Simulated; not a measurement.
# Timings for C2H8AlBrSi: HF and r²SCAN

C2H8AlBrSi (SMILES [CH3][AlH-]1[Br+][CH]1[SiH3]) has 13 atoms, and is taken here as neutral and with spin multiplicity 1. A run at the r²SCAN-D4/def2-SVP level (136 basis functions) took 6.9 s, on 2 threads of an AMD EPYC (Zen 3). Every run below took under ten seconds.

Neighbour distances include: Al–Br 2.49 Å, C–Br 2.07 Å, Si–C 1.90 Å, Al–C 1.98 to 2.02 Å. Single points, computed with an electronic-structure code. Each run used 2 threads of an AMD EPYC (Zen 3).

| Method | Basis | Energy (hartree) | HOMO–LUMO gap (eV) | Wall time | Notes |
| --- | --- | --- | --- | --- | --- |
| r²SCAN-D4 | def2-SVP (136 functions) | −3186.45032 | 4.86 | 6.9 s | no search from other starts |
| HF | STO-3G (54 functions) | −3148.78839 | – | 0.94 s |  |

No cost ratio is given, since the runs differ in settings.

The r²SCAN-D4/def2-SVP run was launched with `dft run input.yaml --threads 2 --pin off --max-ram 5220MiB --events-out events.jsonl --progress --plain --runs-dir runs`.

Each time is the wall time of a single run on a host shared with other jobs, which makes it rough. The program was a development build of December 2026, and later builds may differ in speed. Unless noted, its times include a search for a lower state from other starts. The results hold for the settings shown, and need not be converged.
